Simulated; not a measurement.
# In5Ga11N16: results and run times by method

The system is a periodic cell of composition In5Ga11N16. A run at the HSE06 level (64 atoms, 1×1×1 k mesh) took 8.2 min, on 7 threads of an Arm Neoverse V2.

Cell: 64 atoms, space group P1, edges of 9.300 Å, angles of 90°, 12.57 Å³ per atom. Single point with forces, populations and analysis of states, computed with an electronic-structure code. Settings: plane waves to 420 eV with PAW; a 1×1×1 k mesh; no spin polarisation. HSE06 took 8.2 min on 7 threads of an Arm Neoverse V2. Result: gap 1.95 eV, largest force 0.162 eV/Å.

Starting cell: 64 atoms, space group P1, edges of 9.299 Å, angles of 90°, 12.56 Å³ per atom. Relaxation of the atoms and part of the cell, computed with an electronic-structure code. Further output: populations. Settings: plane waves to 420 eV with PAW; a 1×1×1 shifted k mesh; no spin polarisation. PBEsol took 1.7 min on 7 threads of an Arm Neoverse V2. Result: relaxed volume 12.57 Å³/atom, gap 2.91 eV.

A busy host probably lengthened the run of PBEsol.

The HSE06 run was launched with `dft run in.yaml --threads 7 --pin off --max-ram 26600MiB --runs-dir r --events-out ev --progress --plain`.

Times are wall-clock times, each measured once on a host shared with other jobs, which makes it rough. The program was a development build of December 2026, and later builds may differ in speed. Gaps are read on the k mesh, which can miss the band edges. The results hold for the settings shown, and need not be converged.
